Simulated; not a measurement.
# Timings for NaH2: PBE, CCSD(T) and more

NaH2 has 3 atoms, and is taken here as neutral and with spin multiplicity 4, which need not be its ground state. A run at the CCSD(T)/def2-TZVPP level (60 basis functions) finished in 0.60 s, on 4 threads of an Arm Neoverse V1, building on an earlier run.

No bond of normal length joins Na, H and H, which come within 3.84 Å. Single points, computed with an electronic-structure code. Settings: unrestricted; no search from other starts; started from an earlier run. Each run used 4 threads of an Arm Neoverse V1.

| Method | Basis | Energy (hartree) | Correlation energy (hartree) | Wall time | Notes |
| --- | --- | --- | --- | --- | --- |
| PBE-D4 | def2-TZVP (44 functions) | −163.16034 | – | 0.25 s |  |
| revPBE-D4 | def2-TZVP (44 functions) | −163.24565 | – | 0.25 s |  |
| r²SCAN-D4 | def2-TZVP (44 functions) | −163.24449 | – | 0.75 s |  |
| HSE06-D4 | def2-TZVP (44 functions) | −163.17241 | – | 0.35 s |  |
| r²SCANh-D4 | def2-TZVP (44 functions) | −163.24185 | – | 0.70 s |  |
| ωB97M-V | def2-TZVP (44 functions) | −163.24529 | – | 0.90 s |  |
| MP2 | def2-TZVP (44 functions) | −163.01492 | −0.16376 | 0.10 s | 1 frozen orbital |
| RPA@PBE | def2-TZVP (44 functions) | −163.13209 | −0.28529 | 0.35 s | 1 frozen orbital |
| CCSD(T) | def2-TZVPP (60 functions) | −163.02235 | −0.17119 | 0.60 s | 1 frozen orbital |

No ratio to PBE-D4/def2-TZVP is drawn for the higher levels, because of different settings or a start from an earlier run.

The CCSD(T)/def2-TZVPP run was launched with `dft run in.yaml --threads 4 --pin off --events-out ev --progress --plain --max-ram 3916MiB`.

Times are wall-clock times, each measured once on a shared host, where other jobs can slow it. The program was a development build of December 2026, and later builds may differ in speed. Results belong to these settings; their convergence is not shown here.
